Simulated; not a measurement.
# CHF2OSi: results and run times by method

CHF2OSi (SMILES O=[Si](F)[CH]F) has 6 atoms, and is taken here as neutral and with spin multiplicity 2. A run at the r²SCAN-D4/def2-SVP level (79 basis functions) took 3.9 s, on 1 thread of an Arm Neoverse V1.

Neighbour distances include: Si–F 1.60 Å, Si–O 1.50 Å, Si–C 1.84 Å, C–F 1.33 Å. Single points, run with an electronic-structure code. Settings: unrestricted. Each one ran with 1 thread of an Arm Neoverse V1.

| Method | Basis | Energy (hartree) | Wall time | Notes |
| --- | --- | --- | --- | --- |
| r²SCAN-D4 | def2-SVP (79 functions) | −602.60089 | 3.9 s | no search from other starts |
| HF | STO-3G (30 functions) | −593.41676 | 0.58 s |  |

No cost ratio is given, since the runs differ in settings. ⟨S²⟩ of the unrestricted determinant reaches 1.15, against 0.75 for a pure spin state.

The r²SCAN-D4/def2-SVP run was launched with `dft run input.yaml --threads 1 --pin off --max-ram 2610MiB --events-out events.jsonl --progress --plain --runs-dir runs`.

Each time is the wall time of a single run on a shared host, where other jobs can slow it. The program was a development build of December 2026, and later builds may differ in speed. Unless noted, its times include a search for a lower state from other starts. The results hold for the settings shown, and need not be converged.
